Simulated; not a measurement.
# What PBE and r²SCAN cost for CuIn

The system is a crystal of composition CuIn. A relaxation of cell and atoms at the r²SCAN level (2 atoms, 6×6×6 k mesh) finished in 19 s, on 1 thread of an Intel Xeon Platinum 8488C (Sapphire Rapids). Every run below took under a minute.

Starting cell: 2 atoms, space group Pm-3m, edges of 3.357 Å, angles of 90°, 18.91 Å³ per atom. Relaxations of cell and atoms, run with an electronic-structure code. Settings: no spin polarisation.

| Method | Basis | k mesh | Relaxed volume (Å³/atom) | Gap (eV) | Wall time | Hardware |
| --- | --- | --- | --- | --- | --- | --- |
| PBE | PAW, 420 eV | 16×16×16 | 17.90 | none | 17 s | 1 thread, Intel Xeon 6975P-C (Granite Rapids) |
| r²SCAN | PAW, 500 eV | 6×6×6 | 17.06 | none | 19 s | 1 thread, Intel Xeon Platinum 8488C (Sapphire Rapids) |

No ratio is drawn from the two times, since the runs differ in hardware and settings.

The r²SCAN run was launched with `dft run input.yaml --threads 1 --pin off --max-ram 2560MiB --backend cpu --events-out ev --progress --plain --runs-dir out`.

Each time is the wall time of a single run on a shared host, where other jobs can slow it. The program was a development build of December 2026, and later builds may differ in speed. Results belong to these settings; their convergence is not shown here.
